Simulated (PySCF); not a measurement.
How long does PBE0 take for C3H5GeN2OP?

C3H5GeN2OP (SMILES O=Cc1pcn[n]1[GeH3]) has 13 atoms, and is taken here as neutral and with spin multiplicity 1. A TDDFT calculation at the PBE0/def2-SVPD level (225 basis functions) needed 68 s in PySCF, on 1 thread of an Intel Xeon Platinum 8259CL (Cascade Lake). Every run below took under five minutes.

Neighbour distances include: Ge–N 1.92 Å, C–P 1.74 to 1.76 Å, C–O 1.21 Å, N–N 1.32 Å. TDDFT calculation with polarisability, run with PySCF 2.14.0 (with in-house routines). Settings: def2-SVPD (225 functions); density fitting; continuum solvent, benzene. CAM-B3LYP (6 singlets) took 76 s on 1 thread of an Intel Xeon Platinum 8259CL (Cascade Lake). Result: lowest singlet excitation 3.97 eV, HOMO–LUMO gap 7.25 eV.

Another geometry was used too. Neighbour distances include: Ge–N 1.88 Å, C–P 1.74 to 1.75 Å, C–O 1.22 Å, N–N 1.31 Å. TDDFT calculation with polarisability and fields on a grid, computed with PySCF 2.14.0 (with in-house routines). Settings: def2-SVPD (225 functions); density fitting. PBE0 (6 singlets and 2 triplets) took 68 s on 1 thread of an Intel Xeon Platinum 8259CL (Cascade Lake). Result: lowest singlet excitation 3.75 eV, HOMO–LUMO gap 5.00 eV.

Each time is the wall time of a single run on a host shared with other jobs, which makes it rough. The results hold for the settings shown, and need not be converged.
